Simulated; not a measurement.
# The cost of calculations on TiSnO4

The system is a periodic cell of composition TiSnO4. A run at the HSE06 level (72 atoms, 1×1×1 k mesh) finished in 9.3 min, on 7 threads of an Arm Neoverse V2.

Cell: 72 atoms, space group P1, edges of 9.376, 9.394 and 9.248 Å, angles of 90°, 11.31 Å³ per atom. Single point with forces, populations and analysis of states, computed with an electronic-structure code. Settings: plane waves to 420 eV with PAW; a 1×1×1 k mesh; no spin polarisation. HSE06 took 9.3 min on 7 threads of an Arm Neoverse V2. Result: gap 3.84 eV, largest force 0.275 eV/Å.

Starting cell: 72 atoms, space group P1, edges of 9.360, 9.360 and 9.226 Å, angles of 90°, 11.23 Å³ per atom. Relaxation of the atoms and part of the cell, run with an electronic-structure code. Further output: populations. Settings: plane waves to 420 eV with PAW; a 1×1×1 shifted k mesh; no spin polarisation; symmetry off. PBEsol took 8.6 min on 7 threads of an Arm Neoverse V2. Result: relaxed volume 11.31 Å³/atom, gap 2.39 eV.

A busy host probably lengthened the run of PBEsol.

The HSE06 run was launched with `dft run in.yaml --threads 7 --pin off --max-ram 26600MiB --runs-dir r --events-out ev --progress --plain`.

Each time is the wall time of a single run on a host shared with other jobs, which makes it rough. The program was a development build of December 2026, and later builds may differ in speed. Gaps are read on the k mesh, which can miss the band edges. Results belong to these settings; their convergence is not shown here.
